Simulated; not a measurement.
# C4H9GaS at 8 levels of theory: results, times and hardware

C4H9GaS has 15 atoms, and is taken here with a charge of +1 and with spin multiplicity 2. A run at the CCSD(T)/def2-TZVPP level (340 basis functions) needed 86 s, on one NVIDIA H100 GPU and 2 threads of an AMD EPYC 7R13 (Zen 3). Every run below took under five minutes.

Neighbour distances include: Ga–S 2.61 Å, Ga–C 2.00 Å, C–S 1.80 to 1.83 Å, C–C 1.33 to 1.50 Å. Single points, run with an electronic-structure code. Settings: unrestricted. Each one ran with one NVIDIA H100 GPU and 2 threads of an AMD EPYC 7R13 (Zen 3).

| Method | Basis | Energy (hartree) | Correlation energy (hartree) | Wall time | Notes |
| --- | --- | --- | --- | --- | --- |
| PBE-D4 | def2-TZVPP (340 functions) | −2479.93064 | – | 8.5 s |  |
| r²SCAN-D4 | def2-TZVPP (340 functions) | −2480.46710 | – | 9.5 s |  |
| B3LYP-D4 | def2-TZVPP (340 functions) | −2480.68970 | – | 7.0 s |  |
| PBE0-D4 | def2-TZVPP (340 functions) | −2480.01504 | – | 7.0 s |  |
| ωB97M-V | def2-TZVPP (340 functions) | −2480.36842 | – | 16 s |  |
| B2PLYP | def2-TZVPP (340 functions) | −2479.93703 | – | 11 s | 18 frozen orbitals |
| MP2 | def2-QZVPP (657 functions) | −2478.61522 | −1.33120 | 24 s | 18 frozen orbitals |
| CCSD(T) | def2-TZVPP (340 functions) | −2478.36719 | −1.14215 | 86 s | 18 frozen orbitals |

No ratio to PBE-D4/def2-TZVPP is drawn for the higher levels, because of different settings or searches for a lower state.

The CCSD(T)/def2-TZVPP run was launched with `dft run in.yaml --threads 2 --pin off --events-out ev --progress --plain --max-ram 32768MiB --backend cuda --devices 0, --max-vram 18GiB`.

Times are wall-clock times, each measured once on a host shared with other jobs, which makes it rough. Other jobs may have used the GPU too. The program was a development build of December 2026, and later builds may differ in speed. Unless noted, its times include a search for a lower state from other starts. The results hold for the settings shown, and need not be converged.
